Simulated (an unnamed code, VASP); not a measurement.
# Timings for Zn35O36: r²SCAN

The system is a supercell of composition Zn35O36 with a charge of −2 per cell. A relaxation of the atoms at the r²SCAN level (71 atoms, 1×1×1 k mesh) took 36 s in the unnamed code, on 8 threads of an AMD EPYC 9R45 (Zen 5).

Starting cell: 71 atoms, edges of 9.706, 9.706 and 10.423 Å, angles of 90°, 90° and 120°, 11.98 Å³ per atom. Relaxation of the atoms, computed with the unnamed code. Settings: plane waves to 500 eV with PAW; a 1×1×1 k mesh; no spin polarisation. r²SCAN took 36 s on 8 threads of an AMD EPYC 9R45 (Zen 5). Result: gap 1.03 eV.

Another structure of this composition: 71 atoms, edges of 9.838, 9.838 and 10.588 Å, angles of 90°, 90° and 120°, 12.50 Å³ per atom. Single point with forces and stress, computed with VASP 6.6.1. Settings: plane waves to 520 eV with PAW (O, Zn); a 1×1×1 k mesh; no spin polarisation; PBE with 1 MPI rank on an AMD EPYC (Zen 5). Result: largest force 0.059 eV/Å.

The r²SCAN run was launched with `dft run input.yaml --threads 8 --pin off --max-ram 24576MiB --backend cpu --events-out ev --progress --plain --runs-dir out`.

Times are wall-clock times, each measured once on a shared host, where other jobs can slow it. The times of the unnamed code are those of a development build of December 2026. Gaps lie between the cell's highest filled and lowest empty level on the k mesh. The 1×1×1 mesh is coarse, and a denser one would cost more. The results hold for the settings shown, and need not be converged.
